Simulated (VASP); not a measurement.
# Timings for KZrO3: LDA, r²SCAN and more

The system is a crystal of composition KZrO3. A run at the r²SCAN level (5 atoms, 6×6×6 k mesh) took 2.1 min in VASP, with 1 MPI rank on an Intel Xeon.

Cell: 5 atoms, space group Pm-3m, edges of 4.238 Å, angles of 90°, 15.23 Å³ per atom. Single points, run with VASP 6.6.1. Settings: a 6×6×6 k mesh; no spin polarisation. Hardware for each run: 1 MPI rank on an Intel Xeon.
- LDA (plane waves to 600 eV with PAW (K_sv, O, Zr_sv)): 32 s; no gap, pressure −9.5 GPa
- PBEsol (plane waves to 600 eV with PAW (K_sv, O, Zr_sv)): 36 s; no gap, pressure −6.0 GPa
- r²SCAN (plane waves to 660 eV with PAW (K_sv, O, Zr_sv)): 2.1 min; no gap, pressure −5.0 GPa

No ratio to LDA is drawn for r²SCAN, since the runs differ in settings. The time of r²SCAN includes a first step with PBE, which took 43 s.

Starting cell: 5 atoms, space group Pm-3m, edges of 4.180 Å, angles of 90°, 14.61 Å³ per atom. Relaxation of cell and atoms, computed with VASP 6.6.1. Settings: plane waves to 600 eV with PAW (K_sv, O, Zr_sv); an 11×11×11 k mesh; no spin polarisation. r²SCAN took 18 min with 1 MPI rank on an Intel Xeon Platinum 8259CL (Cascade Lake). Result: relaxed volume 14.66 Å³/atom, no gap.

The time of r²SCAN includes a first step with PBE, which took 2.4 min.

Each step of the r²SCAN (single point) run was launched with `mpirun -np 1 vasp_std > vasp.out`.

Each time is the wall time of a single run on a host shared with other jobs, which makes it rough. Results belong to these settings; their convergence is not shown here.
